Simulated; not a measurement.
# The cost of calculations on Sn2Te

Sn2Te has 3 atoms, and is taken here as neutral and with spin multiplicity 1. A run at the CCSD(T)/def2-TZVPP level (150 basis functions) finished in 25 s, on 4 threads of an Arm Neoverse V2, building on an earlier run. Every run below took under a minute.

Neighbour distances: Sn–Te 2.77 Å, Sn–Sn 2.94 Å. Single points, computed with an electronic-structure code. Settings: no search from other starts; core potential; started from an earlier run. Each run used 4 threads of an Arm Neoverse V2.

| Method | Basis | Energy (hartree) | Correlation energy (hartree) | HOMO–LUMO gap (eV) | Dipole (D) | Wall time | Notes |
| --- | --- | --- | --- | --- | --- | --- | --- |
| BLYP-D4 | def2-TZVP (150 functions) | −696.59490 | – | 0.75 | – | 1.4 s |  |
| PBE-D4 | def2-TZVP (150 functions) | −696.73018 | – | 0.82 | – | 1.2 s |  |
| r²SCAN-D4 | def2-TZVP (150 functions) | −696.99076 | – | 1.04 | 1.51 | 3.3 s | also forces |
| CAM-B3LYP-D4 | def2-TZVP (150 functions) | −696.67953 | – | 4.15 | – | 2.3 s |  |
| PBE0-D4 | def2-TZVP (150 functions) | −696.75477 | – | 2.24 | – | 2.1 s |  |
| r²SCAN0-D4 | def2-TZVP (150 functions) | −696.90429 | – | 2.37 | – | 3.3 s |  |
| B2PLYP | def2-TZVP (150 functions) | −696.13644 | – | – | – | 3.8 s | 12 frozen orbitals |
| MP2 | def2-TZVP (150 functions) | −694.86532 | −1.06932 | – | – | 2.4 s | 12 frozen orbitals |
| RPA@PBE | def2-TZVP (150 functions) | −695.13908 | −1.38795 | – | – | 3.9 s | 12 frozen orbitals |
| CCSD(T) | def2-TZVPP (150 functions) | −694.85034 | −1.05434 | – | – | 25 s | 12 frozen orbitals |

No ratio to PBE-D4/def2-TZVP is drawn for the higher levels, because of different settings or a start from an earlier run.

The CCSD(T)/def2-TZVPP run was launched with `dft run in.yaml --threads 4 --pin off --events-out ev --progress --plain --max-ram 3916MiB`.

Each time is the wall time of a single run on a host shared with other jobs, which makes it rough. The program was a development build of December 2026, and later builds may differ in speed. Results belong to these settings; their convergence is not shown here.
